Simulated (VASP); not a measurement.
# Ru5Al6: results and run times by method

The system is a slab of composition Ru5Al6. A run at the r²SCAN level (11 atoms, 12×12×1 k mesh) took 39 min in VASP, with 1 MPI rank on an AMD EPYC (Zen 5).

Cell: 11 atoms, edges of 3.004, 3.004 and 30.020 Å, angles of 90°. Single point with forces and stress, computed with VASP 6.6.1. Settings: plane waves to 520 eV with PAW (Al, Ru_pv); a 12×12×1 k mesh; no spin polarisation. PBE took 10 min with 1 MPI rank on an AMD EPYC 9R45 (Zen 5). Result: no gap, largest force 1.511 eV/Å.

The forces show that the atoms are well away from equilibrium.

Another structure of this composition: 11 atoms, edges of 2.983, 2.983 and 29.913 Å, angles of 90°. Single point with forces and stress, computed with VASP 6.6.1. Settings: plane waves to 520 eV with PAW (Al, Ru_pv); a 12×12×1 k mesh; no spin polarisation. r²SCAN took 39 min with 1 MPI rank on an AMD EPYC (Zen 5). Result: no gap, largest force 1.748 eV/Å.

The forces show that the atoms are well away from equilibrium. The time of r²SCAN includes a first step with PBE, which took 7.8 min.

Each step of the r²SCAN run was launched with `mpirun -np 1 vasp_std > vasp.out`.

Times are wall-clock times, each measured once on a shared host, where other jobs can slow it. The results hold for the settings shown, and need not be converged.
